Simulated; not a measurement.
# Mo8Te16 at 2 levels of theory: results, times and hardware

The system is a slab of composition Mo8Te16. A run at the r²SCAN level (24 atoms, 8×14×1 k mesh) took 3.6 min, on 4 threads of an Intel Xeon 6975P-C (Granite Rapids). Every run below took under five minutes.

Cell: 24 atoms, edges of 6.330, 3.469 and 40.848 Å, angles of 90°. Single points, computed with an electronic-structure code. Settings: an 8×14×1 k mesh; no spin polarisation. Each one ran with 4 threads of an Intel Xeon 6975P-C (Granite Rapids).

| Method | Basis | Gap (eV) | Wall time |
| --- | --- | --- | --- |
| LDA | PAW, 420 eV | none | 1.7 min |
| r²SCAN | PAW, 500 eV | none | 3.6 min |

No ratio is drawn from the two times, since the runs differ in settings.

The r²SCAN run was launched with `dft run input.yaml --threads 4 --pin off --max-ram 11264MiB --backend cpu --events-out ev --progress --plain --runs-dir out`.

Each time is the wall time of a single run on a shared host, where other jobs can slow it. The program was a development build of December 2026, and later builds may differ in speed. The results hold for the settings shown, and need not be converged.
